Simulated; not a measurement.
# The cost of calculations on C9H6N2

C9H6N2 (SMILES C=C=Cc1cccc(C#N)n1) has 17 atoms, and is taken here as neutral and with spin multiplicity 1. A run at the PBE0-D4/def2-TZVP level (377 basis functions) needed 4.2 s, on 8 threads of an Arm Neoverse V2. Every run below took under ten seconds.

Neighbour distances: C–N 1.15 to 1.33 Å, C–C 1.29 to 1.46 Å, C–H 1.08 Å. Single points, computed with an electronic-structure code. Each one ran with 8 threads of an Arm Neoverse V2.
- r²SCAN-D4 (def2-SVP, 184 functions; no search from other starts): 1.7 s; energy −455.39387 hartree, HOMO–LUMO gap 3.86 eV
- HF (STO-3G, 61 functions): 0.20 s; energy −447.47513 hartree

No ratio is drawn from the two times, since the runs differ in settings.

Another geometry was used too. Neighbour distances: C–N 1.16 to 1.34 Å, C–C 1.30 to 1.47 Å, C–H 1.09 to 1.10 Å. Single point, run with an electronic-structure code. Settings: def2-TZVP (377 functions). PBE0-D4 took 4.2 s on 8 threads of an Arm Neoverse V2. Result: energy −455.62617 hartree.

The PBE0-D4/def2-TZVP run was launched with `dft run input.yaml --threads 8 --pin off --max-ram 13920MiB --events-out events.jsonl --progress --plain --runs-dir runs`.

Each time is the wall time of a single run on a host shared with other jobs, which makes it rough. The times of the program are those of a development build of December 2026. Unless noted, its times include a search for a lower state from other starts. The results hold for the settings shown, and need not be converged.
